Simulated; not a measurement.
# Timings for C4H3BF3NO: r²SCAN, CCSD(T) and more

C4H3BF3NO (SMILES Bc1ncoc1C(F)(F)F) has 13 atoms, and is taken here as neutral and with spin multiplicity 1. A run at the CCSD(T)/def2-SVP level (155 basis functions) finished in 2.8 min, on 2 threads of an Intel Xeon at 2.5 GHz (Skylake/Cascade Lake). Every run below took under five minutes.

Neighbour distances include: C–F 1.34 Å, C–O 1.34 to 1.37 Å, C–N 1.29 to 1.40 Å, C–C 1.38 to 1.50 Å. Single points, run with an electronic-structure code. Hardware for each run: 2 threads of an Intel Xeon at 2.5 GHz (Skylake/Cascade Lake).

| Method | Basis | Energy (hartree) | Correlation energy (hartree) | Wall time | Notes |
| --- | --- | --- | --- | --- | --- |
| MP2 | def2-TZVPP (352 functions) | −607.63026 | −1.88080 | 40 s | 10 frozen orbitals |
| CCSD(T) | def2-SVP (155 functions) | −606.58574 | −1.56287 | 2.8 min | 10 frozen orbitals |

No cost ratio is given, since the runs differ in settings.

Another geometry was used too. Neighbour distances include: C–F 1.33 to 1.34 Å, C–O 1.34 to 1.35 Å, C–N 1.28 to 1.38 Å, C–C 1.38 to 1.49 Å. Single point, computed with an electronic-structure code. Settings: def2-SVP (155 functions); no search from other starts. r²SCAN-D4 took 7.8 s on 2 threads of an Intel Xeon at 2.5 GHz (Skylake/Cascade Lake). Result: energy −607.79951 hartree, HOMO–LUMO gap 4.19 eV.

The CCSD(T)/def2-SVP run was launched with `dft run input.yaml --threads 2 --pin off --max-ram 5220MiB --events-out events.jsonl --progress --plain --runs-dir runs`.

Each time is the wall time of a single run on a shared host, where other jobs can slow it. The program was a development build of December 2026, and later builds may differ in speed. Unless noted, its times include a search for a lower state from other starts. Results belong to these settings; their convergence is not shown here.
